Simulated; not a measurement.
# GaSnH2OCl2 at 4 levels of theory: results, times and hardware

GaSnH2OCl2 has 7 atoms, and is taken here with a charge of +1 and with spin multiplicity 1. A run at the CCSD(T)/def2-SVP level (118 basis functions) took 38 s, on 2 threads of an Arm Neoverse N1. Every run below took under a minute.

Neighbour distances include: Sn–Cl 2.47 to 2.91 Å, Sn–O 2.12 Å, Ga–O 2.11 Å, Cl–H 1.30 Å. Single points, computed with an electronic-structure code. Settings: core potential. Hardware for each run: 2 threads of an Arm Neoverse N1.
- PBE0 (def2-TZVPD, 260 functions; also forces): 34 s; energy −3135.31852 hartree, HOMO–LUMO gap 5.23 eV
- MP2 (def2-TZVPP, 241 functions; 24 frozen orbitals): 21 s; energy −3132.74322 hartree, correlation energy −1.13341 hartree
- CCSD(T) (def2-SVP, 118 functions; 24 frozen orbitals): 38 s; energy −3131.74554 hartree, correlation energy −0.79753 hartree

No ratio to PBE0/def2-TZVPD is drawn for MP2/def2-TZVPP or CCSD(T)/def2-SVP, since the runs differ in settings.

Another geometry was used too. Neighbour distances include: Sn–Cl 2.39 to 2.72 Å, Sn–O 2.30 Å, Ga–O 2.12 Å, Cl–H 1.27 Å. Single point, run with an electronic-structure code. Settings: def2-SVP (118 functions); no search from other starts; core potential. r²SCAN-D4 took 5.1 s on 2 threads of an Arm Neoverse N1. Result: energy −3135.23604 hartree.

The CCSD(T)/def2-SVP run was launched with `dft run input.yaml --threads 2 --pin off --max-ram 4350MiB --events-out events.jsonl --progress --plain --runs-dir runs`.

Times are wall-clock times, each measured once on a shared host, where other jobs can slow it. The times of the program are those of a development build of December 2026. Unless noted, its times include a search for a lower state from other starts. Results belong to these settings; their convergence is not shown here.
